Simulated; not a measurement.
# How long does r²SCAN take for C3H8AlLi?

C3H8AlLi has 13 atoms, and is taken here as neutral and with spin multiplicity 1. A run at the r²SCAN-D4/def2-SVP level (109 basis functions) needed 2.5 s, on 2 threads of an Arm Neoverse V2. Every run below took under ten seconds.

Neighbour distances include: Al–C 1.98 to 2.02 Å, Li–Al 2.69 Å, C–C 1.34 Å, Li–C 2.46 Å. Single points, run with an electronic-structure code. Each run used 2 threads of an Arm Neoverse V2.

| Method | Basis | Energy (hartree) | Wall time | Notes |
| --- | --- | --- | --- | --- |
| r²SCAN-D4 | def2-SVP (109 functions) | −368.76412 | 2.5 s | no search from other starts |
| HF | STO-3G (37 functions) | −363.19898 | 0.14 s |  |

No cost ratio is given, since the runs differ in settings.

The r²SCAN-D4/def2-SVP run was launched with `dft run input.yaml --threads 2 --pin off --max-ram 4350MiB --events-out events.jsonl --progress --plain --runs-dir runs`.

Times are wall-clock times, each measured once on a host shared with other jobs, which makes it rough. The program was a development build of December 2026, and later builds may differ in speed. Unless noted, its times include a search for a lower state from other starts. Results belong to these settings; their convergence is not shown here.
